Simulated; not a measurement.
# Timings for C3H9B2F2N: r²SCAN, CCSD(T) and more

C3H9B2F2N (SMILES BN(CCC)B(F)F) has 17 atoms, and is taken here as neutral and with spin multiplicity 1. A run at the CCSD(T)/def2-SVP level (157 basis functions) finished in 68 s, on 4 threads of an Arm Neoverse V1. Every run below took under five minutes.

Neighbour distances include: B–F 1.32 to 1.33 Å, C–N 1.48 Å, C–C 1.53 Å, B–N 1.42 to 1.43 Å. Single points, run with an electronic-structure code. Hardware for each run: 4 threads of an Arm Neoverse V1.
- MP2 (def2-TZVPP, 374 functions; 8 frozen orbitals): 13 s; energy −423.33305 hartree, correlation energy −1.41880 hartree
- CCSD(T) (def2-SVP, 157 functions; 8 frozen orbitals): 68 s; energy −422.64595 hartree, correlation energy −1.22448 hartree

No cost ratio is given, since the runs differ in settings.

Another geometry was used too. Neighbour distances include: B–F 1.32 to 1.33 Å, C–N 1.47 Å, C–C 1.52 to 1.53 Å, B–N 1.41 Å. Single point, computed with an electronic-structure code. Settings: def2-SVP (157 functions); no search from other starts. r²SCAN-D4 took 2.5 s on 4 threads of an Arm Neoverse V1. Result: energy −423.52029 hartree.

The CCSD(T)/def2-SVP run was launched with `dft run input.yaml --threads 4 --pin off --max-ram 7830MiB --events-out events.jsonl --progress --plain --runs-dir runs`.

Each time is the wall time of a single run on a host shared with other jobs, which makes it rough. The times of the program are those of a development build of December 2026. Unless noted, its times include a search for a lower state from other starts. Results belong to these settings; their convergence is not shown here.
